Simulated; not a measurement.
# What PBE and r²SCAN cost for CaZn2Se3

The system is a crystal of composition CaZn2Se3. A run at the r²SCAN level (6 atoms, 10×10×10 k mesh) needed 95 s, on 2 threads of an Arm Neoverse N1.

Cell: 6 atoms, space group I4/mmm, edges of 8.571 Å, angles of 153.1°, 153.1° and 38.4°, 21.47 Å³ per atom. Single points with forces, stress and bands on a path, run with an electronic-structure code. Settings: a 10×10×10 k mesh; no spin polarisation. Each one ran with 2 threads of an Arm Neoverse N1.

| Method | Basis | Gap (eV) | Pressure (GPa) | Largest force (eV/Å) | Wall time |
| --- | --- | --- | --- | --- | --- |
| PBE | PAW, 420 eV | 0.25 | 1.5 | 0.088 | 47 s |
| r²SCAN | PAW, 500 eV | 0.74 | 0.0 | 0.000 | 95 s |

No ratio is drawn from the two times, since the runs differ in settings.

The r²SCAN run was launched with `dft run input.yaml --threads 2 --pin off --max-ram 3686MiB --backend cpu --events-out ev --progress --plain --runs-dir out`.

Times are wall-clock times, each measured once on a host shared with other jobs, which makes it rough. The program was a development build of December 2026, and later builds may differ in speed. Gaps are read on the k mesh, which can miss the band edges. The results hold for the settings shown, and need not be converged.
